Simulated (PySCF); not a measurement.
# C3H2NS at 3 levels of theory: results, times and hardware

C3H2NS (SMILES [c-]1nccs1) has 7 atoms, and is taken here with a charge of −1 and with spin multiplicity 1. A run at the PBE0-D3(BJ)/ma-def2-TZVP level (193 basis functions) took 5.4 s in PySCF, on 1 thread of an Arm Neoverse V1.

Neighbour distances: C–S 1.72 to 1.90 Å, C–N 1.31 to 1.37 Å, C–C 1.37 Å, C–H 1.09 to 1.10 Å. Single points, computed with PySCF 2.14.0 (with in-house routines). Settings: ma-def2-TZVP (193 functions); density fitting. Each one ran with 1 thread of an Arm Neoverse V1.

| Method | Energy (hartree) | HOMO–LUMO gap (eV) | Wall time |
| --- | --- | --- | --- |
| OPBE | −568.42286 | 2.11 | 14 s |
| B97-2 | −568.47801 | 3.63 | 5.3 s |
| PBE0-D3(BJ) | −568.18141 | 3.83 | 5.4 s |

On like hardware and at like settings, PBE0-D3(BJ) took about 0.37 times as long as OPBE. A ratio under one can come from fewer iterations or a quieter host. The highest filled level lies above zero in at least one run, where the extra charge is then held only by the finite basis.

Each time is the wall time of a single run on a shared host, where other jobs can slow it. The results hold for the settings shown, and need not be converged.
